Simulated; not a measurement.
The cost of calculations on CH6FSi2

CH6FSi2 (SMILES C[SiH+][SiH2]F) has 10 atoms, and is taken here with a charge of +1 and with spin multiplicity 1. A run at the r²SCAN-D4/def2-SVP level (94 basis functions) took 1.6 s, on 2 threads of an Arm Neoverse V2. Every run below took under ten seconds.

Neighbour distances include: Si–Si 2.37 Å, Si–F 1.60 Å, Si–C 1.88 Å, Si–H 1.45 to 1.47 Å. Single points, run with an electronic-structure code. Each run used 2 threads of an Arm Neoverse V2.

Method     Basis                    Energy (hartree)  Wall time  Notes
r²SCAN-D4  def2-SVP (94 functions)  −719.85970        1.6 s      no search from other starts
HF         STO-3G (34 functions)    −709.97475        0.12 s

No ratio is drawn from the two times, since the runs differ in settings.

The r²SCAN-D4/def2-SVP run was launched with:
    dft run input.yaml --threads 2 --pin off --max-ram 4350MiB --events-out events.jsonl --progress --plain --runs-dir runs

Each time is the wall time of a single run on a host shared with other jobs, which makes it rough. The program was a development build of December 2026, and later builds may differ in speed. Unless noted, its times include a search for a lower state from other starts. Results belong to these settings; their convergence is not shown here.
